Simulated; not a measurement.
GaN3H5F: results and run times by method

GaN3H5F has 10 atoms, and is taken here as neutral and with spin multiplicity 1. A run at the r²SCAN-D4/def2-SVP level (113 basis functions) needed 1.1 s, on 2 threads of an Intel Xeon 6975P-C (Granite Rapids).

Neighbour distances: Ga–F 1.84 Å, Ga–N 2.35 Å, N–N 1.25 Å, N–H 1.01 to 1.04 Å. No bond of normal length joins GaN2H2F and NH3, which come within 2.48 Å. Single points, computed with an electronic-structure code. Each run used 2 threads of an Intel Xeon 6975P-C (Granite Rapids).

Method     Basis                     Energy (hartree)  HOMO–LUMO gap (eV)  Wall time  Notes
r²SCAN-D4  def2-SVP (113 functions)  −2191.36576       1.88                1.1 s      no search from other starts
HF         STO-3G (43 functions)     −2162.88808       –                   0.34 s

No cost ratio is given, since the runs differ in settings.

The r²SCAN-D4/def2-SVP run was launched with:
    dft run input.yaml --threads 2 --pin off --max-ram 4350MiB --events-out events.jsonl --progress --plain --runs-dir runs

Each time is the wall time of a single run on a host shared with other jobs, which makes it rough. The times of the program are those of a development build of December 2026. Unless noted, its times include a search for a lower state from other starts. Results belong to these settings; their convergence is not shown here.
